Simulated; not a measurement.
C5H7F at 8 levels of theory: results, times and hardware

C5H7F (SMILES CC1(C)C=C1F) has 13 atoms, and is taken here as neutral and with spin multiplicity 1. A run at the CCSD(T)/def2-TZVPP level (284 basis functions) finished in 5.8 min, on 4 threads of an Arm Neoverse V2. Every run below took under ten minutes.

Neighbour distances: C–F 1.31 Å, C–C 1.28 to 1.55 Å, C–H 1.08 to 1.09 Å. Single points, run with an electronic-structure code. Each run used 4 threads of an Arm Neoverse V2.

Method     Basis                       Energy (hartree)  Correlation energy (hartree)  HOMO–LUMO gap (eV)  Dipole (D)  Wall time  Notes
PBE-D4     def2-TZVPP (284 functions)  −294.25442        –                             5.50                1.08        3.2 s      also forces
r²SCAN-D4  def2-TZVPP (284 functions)  −294.44178        –                             5.96                1.14        6.0 s      also forces
PBE0-D4    def2-TZVPP (284 functions)  −294.27618        –                             7.77                –           3.5 s
ωB97M-V    def2-TZVPP (284 functions)  −294.48186        –                             12.00               1.21        13 s       also forces
ωB97X-V    def2-TZVPP (284 functions)  −294.51312        –                             12.39               –           9.0 s
B2PLYP     def2-TZVPP (284 functions)  −294.36465        –                             –                   –           7.5 s      6 frozen orbitals
MP2        def2-QZVPP (552 functions)  −294.02275        −1.15196                      –                   –           36 s       6 frozen orbitals
CCSD(T)    def2-TZVPP (284 functions)  −294.01661        −1.15875                      –                   –           5.8 min    6 frozen orbitals

At the same numerical settings on the same kind of machine, r²SCAN-D4/def2-TZVPP took about 1.9 times as long as PBE-D4/def2-TZVPP, and ωB97M-V/def2-TZVPP about 4.1 times. No ratio to PBE-D4/def2-TZVPP is drawn for the other higher levels, since the runs differ in settings.

The CCSD(T)/def2-TZVPP run was launched with:
    dft run in.yaml --threads 4 --pin off --events-out ev --progress --plain --max-ram 10444MiB

Each time is the wall time of a single run on a host shared with other jobs, which makes it rough. The times of the program are those of a development build of December 2026. Unless noted, its times include a search for a lower state from other starts. Results belong to these settings; their convergence is not shown here.
